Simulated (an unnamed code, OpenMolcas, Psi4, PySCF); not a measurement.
# GaCl at 14 levels of theory: results, times and hardware

GaCl (SMILES [Cl][Ga]) has 2 atoms, and is taken here as neutral and with spin multiplicity 3, which need not be its ground state. A run at the CCSD(T)/cc-pVTZ level (77 basis functions) needed 10 s in the unnamed code, on 1 thread of an Arm Neoverse V2. Every run below took under five minutes.

Neighbour distances: Ga–Cl 2.22 Å. Single points, run with the unnamed code. Settings: unrestricted. Hardware for each run: 1 thread of an Arm Neoverse V2.

| Method | Basis | Energy (hartree) | Correlation energy (hartree) | Wall time | Notes |
| --- | --- | --- | --- | --- | --- |
| PBE | cc-pVTZ (77 functions) | −2384.56594 | – | 16 s |  |
| revPBE | cc-pVTZ (77 functions) | −2384.82441 | – | 16 s |  |
| r²SCAN | cc-pVTZ (77 functions) | −2385.00522 | – | 44 s |  |
| HF | cc-pVTZ (77 functions) | −2382.78279 | – | 2.1 s |  |
| B3LYP | cc-pVTZ (77 functions) | −2385.10993 | – | 11 s |  |
| HSE06 | cc-pVTZ (77 functions) | −2384.63663 | – | 12 s |  |
| PBE0 | cc-pVTZ (77 functions) | −2384.64438 | – | 11 s |  |
| B2PLYP | cc-pVTZ (77 functions) | −2384.53066 | – | 9.9 s | 14 frozen orbitals |
| MP2 | cc-pVTZ (77 functions) | −2383.06871 | −0.28592 | 2.7 s | 14 frozen orbitals |
| RPA@PBE0 | cc-pVTZ (77 functions) | −2383.21161 | −0.44797 | 13 s | 14 frozen orbitals |
| CCSD(T) | cc-pVTZ (77 functions) | −2383.10385 | −0.32106 | 10 s | 14 frozen orbitals |
| full CI | STO-3G (27 functions) | −2355.64256 | – | 2.1 s | 14 frozen orbitals |

No ratio to PBE/cc-pVTZ is drawn for the higher levels, because of different settings or searches for a lower state. MP2/cc-pVTZ gives 89 % of the correlation energy of CCSD(T)/cc-pVTZ.

The geometry is the same as above. Single points, run with Psi4 1.11. Settings: cc-pVTZ (77 functions); unrestricted.

| Method | Energy (hartree) | Correlation energy (hartree) | Dipole (D) | Hardware | Notes |
| --- | --- | --- | --- | --- | --- |
| PBE | −2384.56594 | – | 1.41 | 1 thread, Intel Xeon at 2.5 GHz (Skylake/Cascade Lake) |  |
| r²SCAN | −2385.00511 | – | 1.77 | 1 thread, Intel Xeon at 2.5 GHz (Skylake/Cascade Lake) |  |
| HF | −2382.78279 | – | 2.48 | 1 thread, Intel Xeon Platinum 8488C (Sapphire Rapids) | also forces |
| HSE06 | −2384.65972 | – | 1.75 | 1 thread, Intel Xeon Platinum 8488C (Sapphire Rapids) |  |
| DSD-PBEP86 | −2383.89296 | – | – | 1 thread, Intel Xeon Platinum 8488C (Sapphire Rapids) | 14 frozen orbitals; density fitting for correlation |
| MP2 | −2383.06871 | −0.28592 | – | 1 thread, Intel Xeon Platinum 8488C (Sapphire Rapids) | 14 frozen orbitals |
| MP3 | −2383.08358 | −0.30079 | – | 1 thread, Intel Xeon Platinum 8488C (Sapphire Rapids) | 14 frozen orbitals |
| CCSD(T) | −2383.10385 | −0.32106 | – | 1 thread, Intel Xeon Platinum 8488C (Sapphire Rapids) | 14 frozen orbitals |

MP2 gives 89 % of the correlation energy of CCSD(T).

The geometry is the same as above. Single points, run with PySCF 2.14.0. Settings: cc-pVTZ (77 functions); unrestricted. Each run used 1 thread of an Arm Neoverse V1.

| Method | Energy (hartree) | Correlation energy (hartree) | Dipole (D) | Notes |
| --- | --- | --- | --- | --- |
| PBE | −2384.56594 | – | 1.41 |  |
| r²SCAN | −2385.00522 | – | 1.77 |  |
| PBE0 | −2384.64438 | – | 1.77 |  |
| B2PLYP | −2384.53066 | – | – | 14 frozen orbitals |
| CCSD(T) | −2383.10385 | −0.32106 | – | 14 frozen orbitals |

The geometry is the same as above. Single points, computed with OpenMolcas 26.06. Settings: cc-pVTZ (77 functions). Hardware for each run: 1 thread of an Arm Neoverse V2.

| Method | Energy (hartree) | Dipole (D) | Notes |
| --- | --- | --- | --- |
| PBE | −2384.56593 | 1.41 | unrestricted |
| r²SCAN | −2385.00516 | 1.77 | unrestricted |
| HF | −2382.78279 | 2.48 | unrestricted |
| PBE0 | −2384.64438 | 1.77 | unrestricted |
| CCSD(T) | −2383.10375 | – | 14 frozen orbitals; restricted open-shell |

The CCSD(T)/cc-pVTZ (unnamed code) run was launched with `dft run molecule.yaml --threads 1 --pin off --max-ram 3480MiB --events-out events.jsonl --progress --plain --runs-dir runs`.

Each time is the wall time of a single run on a host shared with other jobs, which makes it rough. The times of the unnamed code are those of a development build of December 2026. Unless noted, its times include a search for a lower state from other starts. The results hold for the settings shown, and need not be converged.
